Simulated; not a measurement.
C2H5In: results and run times by method

C2H5In has 8 atoms, and is taken here with a charge of −1 and with spin multiplicity 2. A run at the r²SCAN-D4/def2-SVPD level (112 basis functions) needed 12 s, on 2 threads of an Intel Xeon at 2.5 GHz (Skylake/Cascade Lake). Every run below took under a minute.

Neighbour distances: In–C 2.35 Å, C–C 1.51 Å, C–H 1.09 to 1.12 Å. No bond of normal length joins C2H4In and H, which come within 2.34 Å. Single points, computed with an electronic-structure code. Settings: unrestricted. Each run used 2 threads of an Intel Xeon at 2.5 GHz (Skylake/Cascade Lake).

Method     Basis                      Energy (hartree)  Wall time  Notes
r²SCAN-D4  def2-SVPD (112 functions)  −269.23048        12 s       no search from other starts; core potential
HF         STO-3G (42 functions)      −5760.25705       11 s

No cost ratio is given, since the runs differ in settings. ⟨S²⟩ of the unrestricted determinant reaches 1.05, against 0.75 for a pure spin state.

The r²SCAN-D4/def2-SVPD run was launched with:
    dft run input.yaml --threads 2 --pin off --max-ram 4350MiB --events-out events.jsonl --progress --plain --runs-dir runs

Times are wall-clock times, each measured once on a host shared with other jobs, which makes it rough. The times of the program are those of a development build of December 2026. Unless noted, its times include a search for a lower state from other starts. Results belong to these settings; their convergence is not shown here.
